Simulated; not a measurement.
# How long does r²SCAN take for CrIn?

The system is a crystal of composition CrIn. A run at the r²SCAN level (2 atoms, 18×18×10 k mesh) took 2.1 min, on 1 thread of an Arm Neoverse V1. Every run below took under five minutes.

Starting cell: 2 atoms, space group P-6m2, edges of 4.030, 4.030 and 3.265 Å, angles of 90°, 90° and 120°, 22.96 Å³ per atom. Relaxation of cell and atoms, run with an electronic-structure code. Further output: populations. Settings: plane waves to 420 eV with PAW; a 6×6×6 k mesh; spin-polarised. PBE took 69 s on 1 thread of an Arm Neoverse V1. Result: relaxed volume 29.79 Å³/atom, no gap, net moment 4.44 μB.

Another cell: 2 atoms, space group P-6m2, edges of 3.210, 3.210 and 4.484 Å, angles of 90°, 90° and 120°, 20.00 Å³ per atom. Single point with forces, stress and populations, computed with an electronic-structure code. Settings: plane waves to 500 eV with PAW; an 18×18×10 k mesh; spin-polarised. r²SCAN took 2.1 min on 1 thread of an Arm Neoverse V1. Result: no gap, pressure 0.4 GPa, net moment 3.90 μB.

The r²SCAN run was launched with `dft run input.yaml --threads 1 --pin off --max-ram 2560MiB --backend cpu --events-out ev --progress --plain --runs-dir out`.

Each time is the wall time of a single run on a shared host, where other jobs can slow it. The times of the program are those of a development build of December 2026. With spin, its times can include a search for a lower state. Some runs may not have reached the lowest state. The results hold for the settings shown, and need not be converged.
